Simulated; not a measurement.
# The cost of calculations on Be5

Be5 has 5 atoms, and is taken here with a charge of −1 and with spin multiplicity 4, which need not be its ground state. A run at the CCSD(T)/def2-TZVPPD level (110 basis functions) finished in 15 s, on 4 threads of an Arm Neoverse V1, building on an earlier run. Every run below took under a minute.

Neighbour distances: Be–Be 2.05 to 2.14 Å. Single points, run with an electronic-structure code. Settings: unrestricted; started from an earlier run. Hardware for each run: 4 threads of an Arm Neoverse V1.

| Method | Basis | Energy (hartree) | Correlation energy (hartree) | Wall time | Notes |
| --- | --- | --- | --- | --- | --- |
| BLYP | def2-TZVPD (110 functions) | −73.52999 | – | 1.3 s | no search from other starts |
| PBE | def2-TZVPD (110 functions) | −73.43978 | – | 1.2 s | no search from other starts |
| B97M-V | def2-TZVPD (110 functions) | −73.70875 | – | 4.1 s | no search from other starts |
| r²SCAN | def2-TZVPD (110 functions) | −73.54672 | – | 2.4 s | no search from other starts |
| HF | def2-TZVPD (110 functions) | −72.99179 | – | 0.60 s | no search from other starts |
| HSE06 | def2-TZVPD (110 functions) | −73.45296 | – | 1.2 s | no search from other starts |
| PBE0 | def2-TZVPD (110 functions) | −73.45999 | – | 2.8 s |  |
| r²SCAN0 | def2-TZVPD (110 functions) | −73.53975 | – | 2.9 s | no search from other starts |
| MP2 | def2-TZVPD (110 functions) | −73.34931 | −0.35751 | 0.55 s | no frozen orbitals; no search from other starts |
| RPA@PBE | def2-TZVPD (110 functions) | −73.68302 | −0.71961 | 1.5 s | no frozen orbitals; no search from other starts |
| CCSD(T) | def2-TZVPPD (110 functions) | −73.41752 | −0.42573 | 15 s | no frozen orbitals; no search from other starts |

No ratio to PBE/def2-TZVPD is drawn for the higher levels, because of different settings or a start from an earlier run. The highest filled level lies above zero in at least one run, where the extra charge is then held only by the finite basis. ⟨S²⟩ of the unrestricted determinant reaches 4.04, against 3.75 for a pure spin state.

The CCSD(T)/def2-TZVPPD run was launched with `dft run in.yaml --threads 4 --pin off --events-out ev --progress --plain --max-ram 3916MiB`.

Each time is the wall time of a single run on a host shared with other jobs, which makes it rough. The program was a development build of December 2026, and later builds may differ in speed. Unless noted, its times include a search for a lower state from other starts. Results belong to these settings; their convergence is not shown here.
